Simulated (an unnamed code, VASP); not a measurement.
# SiO2 at 2 levels of theory: results, times and hardware

The system is a periodic cell of composition SiO2. A run at the r²SCAN level (36 atoms, 3×3×5 k mesh) finished in 2.5 min in the unnamed code, on 1 thread of an Arm Neoverse V2.

Cell: 36 atoms, space group Pbcn, edges of 8.688, 10.438 and 4.841 Å, angles of 90°, 12.20 Å³ per atom. Single points with forces, stress, populations and field gradients, computed with the unnamed code. Settings: a 3×3×5 k mesh; no spin polarisation. Each run used 1 thread of an Arm Neoverse V2.

| Method | Basis | Gap (eV) | Pressure (GPa) | Largest force (eV/Å) | Wall time |
| --- | --- | --- | --- | --- | --- |
| PBE | PAW, 420 eV | 5.74 | 5.8 | 0.341 | 83 s |
| r²SCAN | PAW, 500 eV | 6.42 | 0.1 | 0.028 | 2.5 min |

No ratio is drawn from the two times, since the runs differ in settings.

The cell is the same as above. Single point with forces, stress and field gradients, run with VASP 6.6.1. Settings: plane waves to 520 eV with PAW (O, Si); a 3×3×5 k mesh; no spin polarisation. r²SCAN result: gap 6.42 eV, pressure 0.3 GPa, largest force 0.022 eV/Å.

The r²SCAN (unnamed code) run was launched with `dft run input.yaml --threads 1 --pin off --max-ram 2560MiB --backend cpu --events-out ev --progress --plain --runs-dir out`.

Each time is the wall time of a single run on a shared host, where other jobs can slow it. The times of the unnamed code are those of a development build of December 2026. Gaps are read on the k mesh, which can miss the band edges. The results hold for the settings shown, and need not be converged.
